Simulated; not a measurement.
# CoAl4 at 8 levels of theory: results, times and hardware

CoAl4 has 5 atoms, and is taken here with a charge of +1 and with spin multiplicity 1. A run at the MP2/def2-TZVP level (193 basis functions) needed 19 s, on 4 threads of an Arm Neoverse V2, building on an earlier run.

Neighbour distances: Co–Al 2.19 to 2.33 Å, Al–Al 2.80 to 2.93 Å. Single points, computed with an electronic-structure code. Settings: no search from other starts. Each run used 4 threads of an Arm Neoverse V2.

| Method | Basis | Energy (hartree) | Correlation energy (hartree) | HOMO–LUMO gap (eV) | Wall time | Notes |
| --- | --- | --- | --- | --- | --- | --- |
| PBE-D4 | def2-TZVP (193 functions) | −2351.59175 | – | 1.49 | 2.6 s | started from an earlier run; also forces |
| r²SCAN-D4 | def2-TZVP (193 functions) | −2352.18377 | – | 1.63 | 5.0 s | started from an earlier run |
| HF | STO-3G (54 functions) | −2321.91623 | – | 4.87 | 0.40 s |  |
| BHLYP-D4 | def2-TZVP (193 functions) | −2352.13158 | – | 3.83 | 12 s | started from an earlier run |
| HSE06-D4 | def2-TZVP (193 functions) | −2351.55670 | – | 1.96 | 3.8 s | started from an earlier run |
| PBE0-D4 | def2-TZVP (193 functions) | −2351.58349 | – | 2.67 | 4.0 s | started from an earlier run |
| B2PLYP | def2-TZVP (193 functions) | −2351.74586 | – | – | 9.0 s | 25 frozen orbitals; started from an earlier run |
| MP2 | def2-TZVP (193 functions) | −2349.57482 | −1.00992 | – | 19 s | 25 frozen orbitals; started from an earlier run |

No ratio to PBE-D4/def2-TZVP is drawn for the higher levels, since the runs differ in settings.

The MP2/def2-TZVP run was launched with `dft run in.yaml --threads 4 --pin off --events-out ev --progress --plain --max-ram 4787MiB`.

Each time is the wall time of a single run on a shared host, where other jobs can slow it. The program was a development build of December 2026, and later builds may differ in speed. The results hold for the settings shown, and need not be converged.
